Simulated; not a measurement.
# What PBEsol and HSE06 cost for BSi17N23

The system is a supercell of composition BSi17N23. A run at the HSE06 level (41 atoms, 1×1×1 shifted k mesh) needed 33 s, on 7 threads of an Arm Neoverse V2. Every run below took under a minute.

Cell: 41 atoms, edges of 7.625, 7.625 and 8.731 Å, angles of 90°, 90° and 120°, 10.72 Å³ per atom. Single point with forces, populations and analysis of states, run with an electronic-structure code. Settings: plane waves to 420 eV with PAW; a 1×1×1 shifted k mesh; no spin polarisation; symmetry off. HSE06 took 33 s on 7 threads of an Arm Neoverse V2. Result: gap 5.22 eV, largest force 0.331 eV/Å.

Starting cell: 41 atoms, edges of 7.625, 7.625 and 8.731 Å, angles of 90°, 90° and 120°, 10.72 Å³ per atom. Its atoms' positions may differ from those above. Relaxation of the atoms, computed with an electronic-structure code. Further output: populations. Settings: plane waves to 420 eV with PAW; a 1×1×1 shifted k mesh; no spin polarisation; symmetry off. PBEsol took 12 s on 7 threads of an Arm Neoverse V2. Result: gap 3.89 eV.

The HSE06 run was launched with `dft run in.yaml --threads 7 --pin off --max-ram 13300MiB --runs-dir r --events-out ev --progress --plain`.

Times are wall-clock times, each measured once on a shared host, where other jobs can slow it. The program was a development build of December 2026, and later builds may differ in speed. Gaps lie between the cell's highest filled and lowest empty level on the k mesh. The 1×1×1 mesh is coarse, and a denser one would cost more. Results belong to these settings; their convergence is not shown here.
